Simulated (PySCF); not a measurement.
# What BLYP and CAM-B3LYP cost for Ta3

Ta3 has 3 atoms, and is taken here with a charge of +1 and with spin multiplicity 3, which need not be its ground state. A run at the CAM-B3LYP level (96 basis functions) needed 1.9 min in PySCF, on 2 threads of an Arm Neoverse V1, building on an earlier run. Every run below took under five minutes.

Neighbour distances: Ta–Ta 2.34 to 2.39 Å. Single points with forces, run with PySCF 2.14.0. Settings: Ta def2-SVP with ECP60 (96 functions); unrestricted; density fitting; started from an earlier run. Each one ran with 2 threads of an Arm Neoverse V1.
- BLYP: 6.6 s; energy −170.43745 hartree
- r²SCAN: 13 s; energy −170.51813 hartree
- HF: 5.6 s; energy −168.57380 hartree
- CAM-B3LYP: 1.9 min; energy −170.23547 hartree

No ratio to BLYP is drawn for r²SCAN or CAM-B3LYP, because of a start from an earlier run. ⟨S²⟩ of the unrestricted determinant reaches 5.54, against 2.00 for a pure spin state.

The CAM-B3LYP run was launched with `OMP_NUM_THREADS=2 python run.py`.

Each time is the wall time of a single run on a host shared with other jobs, which makes it rough. Results belong to these settings; their convergence is not shown here.
